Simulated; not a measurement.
How long does PBE0 take for AlSiH3OF2?

AlSiH3OF2 has 8 atoms, and is taken here with a charge of +1 and with spin multiplicity 2. A run at the PBE0-D4/def2-TZVP level (185 basis functions) finished in 13 s, on 4 threads of an Arm Neoverse N1, building on an earlier run. Every run below took under a minute.

Neighbour distances: Al–F 1.65 Å, Si–O 1.65 Å, Al–O 1.67 Å, Si–H 1.49 Å. Single points, run with an electronic-structure code. Settings: def2-TZVP (185 functions); unrestricted; no search from other starts; started from an earlier run. Each run used 4 threads of an Arm Neoverse N1.

Method     Energy (hartree)  Wall time
PBE-D4     −808.07010        10 s
r²SCAN-D4  −808.45509        21 s
PBE0-D4    −808.10301        13 s

No ratio to PBE-D4 is drawn for r²SCAN-D4 or PBE0-D4, because of a start from an earlier run.

The PBE0-D4 run was launched with:
    dft run in.yaml --threads 4 --pin off --events-out ev --progress --plain --max-ram 3916MiB

Each time is the wall time of a single run on a host shared with other jobs, which makes it rough. The times of the program are those of a development build of December 2026. Results belong to these settings; their convergence is not shown here.
